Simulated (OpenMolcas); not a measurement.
# What PBE and B3LYP cost for CH3Cl

CH3Cl (SMILES CCl) has 5 atoms, and is taken here as neutral and with spin multiplicity 3, which need not be its ground state. A run at the B3LYP/STO-3G level (17 basis functions) finished in 16 s in OpenMolcas, on 1 thread of an Arm Neoverse V1.

Neighbour distances: C–Cl 1.77 Å, C–H 1.09 Å. Single points, computed with OpenMolcas 26.06. Settings: STO-3G (17 functions); unrestricted. Hardware for each run: 1 thread of an Arm Neoverse V1.

| Method | Energy (hartree) | Dipole (D) | Wall time |
| --- | --- | --- | --- |
| PBE | −494.02899 | 0.56 | 30 s |
| SVWN5 | −492.36687 | 0.49 | 11 s |
| r²SCAN | −494.26170 | 0.19 | 17 s |
| HF | −493.40509 | 0.89 | 4.5 s |
| B3LYP | −494.28971 | 0.27 | 16 s |
| M06-2X | −494.29636 | 0.41 | 26 s |
| PBE0 | −494.11190 | 0.26 | 14 s |

At the same numerical settings on the same kind of machine, r²SCAN took about 0.55 times as long as PBE, and PBE0 about 0.45 times. A ratio under one can come from fewer iterations or a quieter host.

The B3LYP run was launched with `pymolcas run.input > run.log`.

Each time is the wall time of a single run on a host shared with other jobs, which makes it rough. The results hold for the settings shown, and need not be converged.
